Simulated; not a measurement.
# How long does CCSDT(Q) take for AlBNH?

AlBNH has 4 atoms, and is taken here as neutral and with spin multiplicity 5, which need not be its ground state. A run at the CCSDT(Q)/cc-pVDZ level (51 basis functions) needed 47 s, on 1 thread of an Arm Neoverse V2. Every run below took under a minute.

Neighbour distances: Al–N 1.66 Å, Al–B 2.04 Å, N–H 1.01 Å. Single points, computed with an electronic-structure code. Settings: cc-pVDZ (51 functions). Hardware for each run: 1 thread of an Arm Neoverse V2.

| Method | Energy (hartree) | Correlation energy (hartree) | Wall time | Notes |
| --- | --- | --- | --- | --- |
| PBE | −322.13349 | – | 3.0 s | unrestricted |
| r²SCAN | −322.31635 | – | 9.0 s | unrestricted |
| HF | −321.44943 | – | 1.0 s | unrestricted |
| B3LYP | −322.39459 | – | 2.3 s | unrestricted |
| PBE0 | −322.16706 | – | 2.3 s | unrestricted |
| ωB97M-V | −322.32387 | – | 10 s | unrestricted |
| PBE-QIDH | −322.03867 | – | 3.2 s | 7 frozen orbitals; unrestricted |
| MP2 | −321.66569 | −0.22221 | 2.3 s | 7 frozen orbitals; restricted open-shell |
| RPA@PBE | −321.84090 | −0.41581 | 4.5 s | 7 frozen orbitals; unrestricted |
| CCSD(T) | −321.70729 | −0.25786 | 8.0 s | 7 frozen orbitals; unrestricted |
| CCSDT(Q) | −321.70983 | −0.26040 | 47 s | 7 frozen orbitals; unrestricted |

No ratio to PBE is drawn for the higher levels, because of different settings or searches for a lower state. CCSDT(Q) lies 2.54 millihartree below CCSD(T).

The CCSDT(Q) run was launched with `dft run in.yaml --threads 1 --pin off --events-out ev --progress --plain --max-ram 2393MiB`.

Times are wall-clock times, each measured once on a shared host, where other jobs can slow it. The times of the program are those of a development build of December 2026. Unless noted, its times include a search for a lower state from other starts. The results hold for the settings shown, and need not be converged.
